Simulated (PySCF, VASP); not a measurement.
# The cost of calculations on CS

The system is CS in a periodic box. A run at the G₀W₀@PBE0 level (2 atoms, 1×1×1 k mesh) needed 8.0 s in PySCF, on 2 threads of an Intel Xeon at 2.5 GHz (Skylake/Cascade Lake), building on an earlier run.

Cell: 2 atoms, edges of 9.000, 9.000 and 11.000 Å, angles of 90°. Single points, computed with PySCF 2.14.0. Settings: Gaussian basis def2-svp (all-electron); a 1×1×1 k mesh; no spin polarisation; integrals read from an earlier run. Hardware for each run: 2 threads of an Intel Xeon at 2.5 GHz (Skylake/Cascade Lake).
- RPA@PBE (6 frozen bands; time includes a second solve with a finite-size correction): 9.8 s; correlation energy −5.333 eV/atom
- G₀W₀@PBE0 (6 frozen bands): 8.0 s; gap 11.78 eV

No cost ratio is given, because of a start from an earlier run. The 11.78 eV of G₀W₀@PBE0 is a quasiparticle gap; its starting point has 6.65 eV.

Cell: 2 atoms, edges of 9.000, 9.000 and 11.000 Å, angles of 90°. Its atoms' positions may differ from those above. Single point with forces, run with VASP 6.6.1. Settings: plane waves to 720 eV with PAW (C, S); a 1×1×1 k mesh; no spin polarisation. LDA result: gap 3.81 eV, largest force 0.378 eV/Å.

The G₀W₀@PBE0 run was launched with `OMP_NUM_THREADS=2 python -u run.py > log`.

Each time is the wall time of a single run on a shared host, where other jobs can slow it. Gaps lie between the cell's highest filled and lowest empty level on the k mesh. The results hold for the settings shown, and need not be converged.
